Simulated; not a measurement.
# What PBE and B3LYP cost for Si32H38

Si32H38 has 70 atoms, and is taken here with a charge of −1 and with spin multiplicity 2. A run at the B3LYP-D4/def2-TZVP level (1412 basis functions) took 46 s, on one NVIDIA H100 GPU and 11 threads of an AMD EPYC 7R13 (Zen 3), building on an earlier run. Every run below took under a minute.

Neighbour distances: Si–Si 2.35 to 2.37 Å, Si–H 1.51 Å. Single points, computed with an electronic-structure code. Settings: def2-TZVP (1412 functions); unrestricted; no search from other starts; density fitting. Hardware for each run: one NVIDIA H100 GPU and 11 threads of an AMD EPYC 7R13 (Zen 3).

| Method | Energy (hartree) | Wall time | Notes |
| --- | --- | --- | --- |
| PBE-D4 | −9282.84868 | 23 s | started from an earlier run |
| B3LYP-D4 | −9288.25319 | 46 s | started from an earlier run |
| PBE0-D4 | −9283.74864 | 51 s |  |

No ratio to PBE-D4 is drawn for B3LYP-D4 or PBE0-D4, because of different settings or a start from an earlier run.

The B3LYP-D4 run was launched with `dft run in.yaml --threads 11 --pin off --events-out ev --progress --plain --max-ram 110592MiB --backend cuda --devices 0, --max-vram 75GiB`.

Times are wall-clock times, each measured once on a shared host, where other jobs can slow it. The times of the program are those of a development build of December 2026. Results belong to these settings; their convergence is not shown here.
